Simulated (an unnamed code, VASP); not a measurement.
# Au3BP2 at 2 levels of theory: results, times and hardware

The system is a crystal of composition Au3BP2. A relaxation of cell and atoms at the r²SCAN+rVV10 level (6 atoms, 6×6×6 k mesh) needed 63 min in VASP, with 1 MPI rank on an AMD EPYC (Zen 5).

Starting cell: 6 atoms, space group P6/mmm, edges of 5.703, 5.703 and 3.893 Å, angles of 90°, 90° and 120°, 18.28 Å³ per atom. Relaxation of cell and atoms, computed with VASP 6.6.1. Settings: plane waves to 550 eV with PAW (Au, B, P); a 6×6×6 k mesh; no spin polarisation. r²SCAN+rVV10 took 63 min with 1 MPI rank on an AMD EPYC (Zen 5). Result: relaxed volume 18.99 Å³/atom, no gap.

The time of r²SCAN+rVV10 includes a first relaxation with PBE, which took 6.3 min.

Starting cell: 6 atoms, space group P1, edges of 5.685, 5.710 and 3.917 Å, angles of 91.6°, 89.5° and 120.1°, 18.32 Å³ per atom. Relaxation of cell and atoms, run with the unnamed code. Settings: plane waves to 420 eV with PAW; a 6×6×4 k mesh; no spin polarisation; PBEsol. Result: relaxed volume 20.76 Å³/atom, gap 0.03 eV.

Each step of the r²SCAN+rVV10 run was launched with `mpirun -np 1 vasp_std > vasp.out`.

Each time is the wall time of a single run on a shared host, where other jobs can slow it. Gaps are read on the k mesh, which can miss the band edges. The results hold for the settings shown, and need not be converged.
